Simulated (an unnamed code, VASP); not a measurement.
# What r²SCAN cost for PtHg2S4

The system is a crystal of composition PtHg2S4. A relaxation of cell and atoms at the r²SCAN+rVV10 level (7 atoms, 6×6×6 k mesh) needed 2.9 min in the unnamed code, on 4 threads of an Arm Neoverse V1.

Starting cell: 7 atoms, space group I-4, edges of 6.833 Å, angles of 135.4°, 135.4° and 64.9°, 22.15 Å³ per atom. Relaxation of cell and atoms, run with the unnamed code. Further output: fields on a grid. Settings: plane waves to 500 eV with PAW; a 6×6×6 k mesh; no spin polarisation. r²SCAN+rVV10 took 2.9 min on 4 threads of an Arm Neoverse V1. Result: relaxed volume 22.84 Å³/atom, no gap.

The cell is the same as at the start above. Single point with forces and stress, run with VASP 6.6.1. Settings: plane waves to 500 eV with PAW (Hg, Pt, S); a 6×6×6 k mesh; no spin polarisation; PBEsol. Result: no gap, pressure 0.2 GPa, largest force 0.046 eV/Å.

The r²SCAN+rVV10 run was launched with `dft run input.yaml --threads 4 --pin off --max-ram 4608MiB --backend cpu --events-out ev --progress --plain --runs-dir out`.

Each time is the wall time of a single run on a host shared with other jobs, which makes it rough. The times of the unnamed code are those of a development build of December 2026. The results hold for the settings shown, and need not be converged.
